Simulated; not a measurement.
# C3H3GaS at 3 levels of theory: results, times and hardware

C3H3GaS has 8 atoms, and is taken here as neutral and with spin multiplicity 1. A run at the CCSD(T)/def2-SVP level (107 basis functions) finished in 8.7 s, on 2 threads of an Arm Neoverse V2. Every run below took under a minute.

Neighbour distances include: Ga–S 2.46 Å, Ga–C 2.40 Å, C–S 1.69 Å, C–C 1.23 to 1.46 Å. Single points, computed with an electronic-structure code. Hardware for each run: 2 threads of an Arm Neoverse V2.

| Method | Basis | Energy (hartree) | Correlation energy (hartree) | HOMO–LUMO gap (eV) | Dipole (D) | Wall time | Notes |
| --- | --- | --- | --- | --- | --- | --- | --- |
| PBE0 | def2-TZVPD (238 functions) | −2438.66973 | – | 4.76 | 2.92 | 10 s | also forces |
| MP2 | def2-TZVPP (225 functions) | −2437.01289 | −0.85198 | – | – | 5.4 s | 17 frozen orbitals |
| CCSD(T) | def2-SVP (107 functions) | −2436.41473 | −0.77219 | – | – | 8.7 s | 17 frozen orbitals |

No ratio to PBE0/def2-TZVPD is drawn for MP2/def2-TZVPP or CCSD(T)/def2-SVP, since the runs differ in settings.

The CCSD(T)/def2-SVP run was launched with `dft run input.yaml --threads 2 --pin off --max-ram 4350MiB --events-out events.jsonl --progress --plain --runs-dir runs`.

Each time is the wall time of a single run on a shared host, where other jobs can slow it. The program was a development build of December 2026, and later builds may differ in speed. Unless noted, its times include a search for a lower state from other starts. The results hold for the settings shown, and need not be converged.
